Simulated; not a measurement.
# What PBE and HSE06 cost for TiGe2N4

The system is a slab of composition TiGe2N4. A run at the HSE06 level (7 atoms, 6×6×1 k mesh) finished in 1.7 min, on 4 threads of an Arm Neoverse V2. Every run below took under five minutes.

Cell: 7 atoms, edges of 3.047, 3.047 and 38.899 Å, angles of 90°, 90° and 120°. Single points with forces, stress and bands on a path, run with an electronic-structure code. Settings: no spin polarisation. Each run used 4 threads of an Arm Neoverse V2.
- PBE (plane waves to 420 eV with PAW; 12×12×1 mesh): 5.7 s; gap 0.81 eV, largest force 0.416 eV/Å
- r²SCAN (plane waves to 500 eV with PAW; 12×12×1 mesh; also fields on a grid): 11 s; gap 1.12 eV, largest force 0.001 eV/Å
- HSE06 (plane waves to 420 eV with PAW; 6×6×1 mesh; also fields on a grid): 1.7 min; gap 1.85 eV, largest force 0.209 eV/Å
- PBE0 (plane waves to 420 eV with PAW; 6×6×1 mesh; also fields on a grid): 1.7 min; gap 2.55 eV, largest force 0.212 eV/Å

No ratio to PBE is drawn for r²SCAN, HSE06 or PBE0, since the runs differ in settings.

Another structure of this composition, at the start: 7 atoms, edges of 3.070, 3.070 and 38.899 Å, angles of 90°, 90° and 120°. Relaxation of the atoms and part of the cell, computed with an electronic-structure code. Settings: plane waves to 500 eV with PAW; a 12×12×1 k mesh; no spin polarisation. r²SCAN took 39 s on 4 threads of an Arm Neoverse V2. Result: gap 1.12 eV.

The HSE06 run was launched with `dft run input.yaml --threads 4 --pin off --max-ram 5529MiB --backend cpu --events-out ev --progress --plain --runs-dir out`.

Each time is the wall time of a single run on a shared host, where other jobs can slow it. The times of the program are those of a development build of December 2026. Gaps lie between the cell's highest filled and lowest empty level on the k mesh. The results hold for the settings shown, and need not be converged.
